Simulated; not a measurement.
YAu2 at 2 levels of theory: results, times and hardware

The system is a crystal of composition YAu2. A relaxation of cell and atoms at the r²SCAN level (3 atoms, 18×18×18 k mesh) finished in 7.3 min, on 1 thread of an Arm Neoverse V2. Every run below took under ten minutes.

Starting cell: 3 atoms, space group I4/mmm, edges of 5.227 Å, angles of 138.3°, 138.3° and 60.5°, 20.86 Å³ per atom. Relaxations of cell and atoms, computed with an electronic-structure code. Settings: an 18×18×18 k mesh; no spin polarisation.

Method  Basis        Relaxed volume (Å³/atom)  Gap (eV)  Wall time  Hardware                   Notes
PBE     PAW, 420 eV  21.27                     none      8.0 min    1 thread, Arm Neoverse N1  also fields on a grid
r²SCAN  PAW, 500 eV  20.87                     none      7.3 min    1 thread, Arm Neoverse V2

No cost ratio is given, since the runs differ in hardware and settings.

The r²SCAN run was launched with:
    dft run input.yaml --threads 1 --pin off --max-ram 2560MiB --backend cpu --events-out ev --progress --plain --runs-dir out

Times are wall-clock times, each measured once on a shared host, where other jobs can slow it. The times of the program are those of a development build of December 2026. The results hold for the settings shown, and need not be converged.
